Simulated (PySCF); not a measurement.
# C5H9Br at 4 levels of theory: results, times and hardware

C5H9Br (SMILES CC1(CBr)CC1) has 15 atoms, and is taken here as neutral and with spin multiplicity 1. An NMR calculation at the PBE0/pcSseg-1 level (171 basis functions) needed 22 s in PySCF, on 1 thread of an Arm Neoverse V1. Every run below took under five minutes.

Neighbour distances: C–Br 1.97 Å, C–C 1.50 to 1.51 Å, C–H 1.08 to 1.09 Å. NMR calculations, computed with PySCF 2.14.0 (with in-house routines). Settings: density fitting. Hardware for each run: 1 thread of an Arm Neoverse V1.
- PBE (ANO-RCC-VDZP, 142 functions; continuum solvent, chloroform): 30 s; mean C shielding 158.4 ppm, mean H shielding 30.07 ppm, HOMO–LUMO gap 5.63 eV
- revPBE (def2-SVP, 147 functions; also fields on a grid): 28 s; mean C shielding 164.5 ppm, mean H shielding 30.46 ppm, HOMO–LUMO gap 5.65 eV
- HSE06 (ANO-RCC-VDZP, 142 functions; also field gradients): 1.7 min; mean C shielding 163.4 ppm, mean H shielding 30.32 ppm, HOMO–LUMO gap 7.01 eV
- PBE0 (pcSseg-1, 171 functions; also field gradients): 22 s; mean C shielding 158.9 ppm, mean H shielding 30.25 ppm, HOMO–LUMO gap 7.91 eV

No ratio to PBE/ANO-RCC-VDZP is drawn for HSE06/ANO-RCC-VDZP or PBE0/pcSseg-1, since the runs differ in settings.

Each time is the wall time of a single run on a shared host, where other jobs can slow it. Results belong to these settings; their convergence is not shown here.
